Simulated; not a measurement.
C2H5BO: results and run times by method

C2H5BO has 9 atoms, and is taken here as neutral and with spin multiplicity 1. A run at the CCSD(T)/def2-TZVPP level (194 basis functions) needed 65 s, on 2 threads of an Arm Neoverse V1.

Neighbour distances include: B–O 1.36 Å, C–C 1.33 Å, B–C 1.55 Å, O–H 0.96 Å. Single points, computed with an electronic-structure code. Settings: def2-TZVPP (194 functions). Each run used 2 threads of an Arm Neoverse V1.

Method     Energy (hartree)  Correlation energy (hartree)  HOMO–LUMO gap (eV)  Wall time  Notes
PBE-D4     −179.15986        –                             –                   2.1 s
r²SCAN-D4  −179.28505        –                             –                   3.9 s
B3LYP-D4   −179.41161        –                             –                   3.0 s
PBE0-D4    −179.17651        –                             6.69                2.8 s
ωB97M-V    −179.31311        –                             –                   8.5 s
CCSD(T)    −179.01902        −0.72028                      –                   65 s       4 frozen orbitals

At the same numerical settings on the same kind of machine, r²SCAN-D4 took about 1.9 times as long as PBE-D4, ωB97M-V about 4.1 times and CCSD(T) about 32 times.

The CCSD(T) run was launched with:
    dft run in.yaml --threads 2 --pin off --events-out ev --progress --plain --max-ram 4352MiB

Times are wall-clock times, each measured once on a host shared with other jobs, which makes it rough. The program was a development build of December 2026, and later builds may differ in speed. Unless noted, its times include a search for a lower state from other starts. The results hold for the settings shown, and need not be converged.
